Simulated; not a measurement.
The cost of calculations on CHFS

CHFS (SMILES C#SF) has 4 atoms, and is taken here as neutral and with spin multiplicity 1. A run at the CCSD(T)/def2-TZVPP level (118 basis functions) took 32 s, on 1 thread of an AMD EPYC (Zen 3). Every run below took under a minute.

Neighbour distances: S–F 1.72 Å, C–S 1.51 Å, C–H 1.08 Å. Single points, computed with an electronic-structure code. Hardware for each run: 1 thread of an AMD EPYC (Zen 3).

Method   Basis                       Energy (hartree)  Correlation energy (hartree)  HOMO–LUMO gap (eV)  Dipole (D)  Wall time  Notes
PBE0     def2-TZVPD (132 functions)  −536.44501        –                             5.69                1.71        7.5 s      also forces
CCSD(T)  def2-TZVPP (118 functions)  −536.01739        −0.63573                      –                   –           32 s       7 frozen orbitals

No cost ratio is given, since the runs differ in settings. A busy host probably lengthened the run of CCSD(T)/def2-TZVPP.

Another geometry was used too. Neighbour distances: S–F 1.73 Å, C–S 1.55 Å, C–H 1.07 Å. Single point, run with an electronic-structure code. Settings: def2-SVP (51 functions); no search from other starts. r²SCAN-D4 took 2.2 s on 1 thread of an AMD EPYC (Zen 3). Result: energy −536.29462 hartree.

The CCSD(T)/def2-TZVPP run was launched with:
    dft run input.yaml --threads 1 --pin off --max-ram 2610MiB --events-out events.jsonl --progress --plain --runs-dir runs

Times are wall-clock times, each measured once on a shared host, where other jobs can slow it. The program was a development build of December 2026, and later builds may differ in speed. Unless noted, its times include a search for a lower state from other starts. The results hold for the settings shown, and need not be converged.
